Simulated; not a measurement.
The cost of calculations on Ru3H3

Ru3H3 has 6 atoms, and is taken here with a charge of +1 and with spin multiplicity 3, which need not be its ground state. A run at the RPA@PBE/def2-TZVP level (138 basis functions) needed 11 s, on 4 threads of an Arm Neoverse V1, building on an earlier run. Every run below took under five minutes.

Neighbour distances: Ru–Ru 2.28 to 2.71 Å, Ru–H 1.55 to 1.71 Å. Single points, computed with an electronic-structure code. Settings: def2-TZVP (138 functions); unrestricted; no search from other starts; core potential; started from an earlier run. Hardware for each run: 4 threads of an Arm Neoverse V1.

Method     Energy (hartree)  Correlation energy (hartree)  Wall time  Notes
BLYP-D4    −286.14400        –                             14 s
PBE-D4     −286.28598        –                             12 s
r²SCAN-D4  −286.30306        –                             28 s
HF         −283.71843        –                             8.0 s
PBE0-D4    −286.11621        –                             15 s
ωB97M-V    −285.83606        –                             82 s
ωB97X-V    −285.98189        –                             60 s
RPA@PBE    −285.62413        −2.15308                      11 s       no frozen orbitals

No ratio to PBE-D4 is drawn for the higher levels, because of a start from an earlier run. ⟨S²⟩ of the unrestricted determinant reaches 4.17, against 2.00 for a pure spin state.

The RPA@PBE run was launched with:
    dft run in.yaml --threads 4 --pin off --events-out ev --progress --plain --max-ram 3916MiB

Times are wall-clock times, each measured once on a host shared with other jobs, which makes it rough. The times of the program are those of a development build of December 2026. The results hold for the settings shown, and need not be converged.
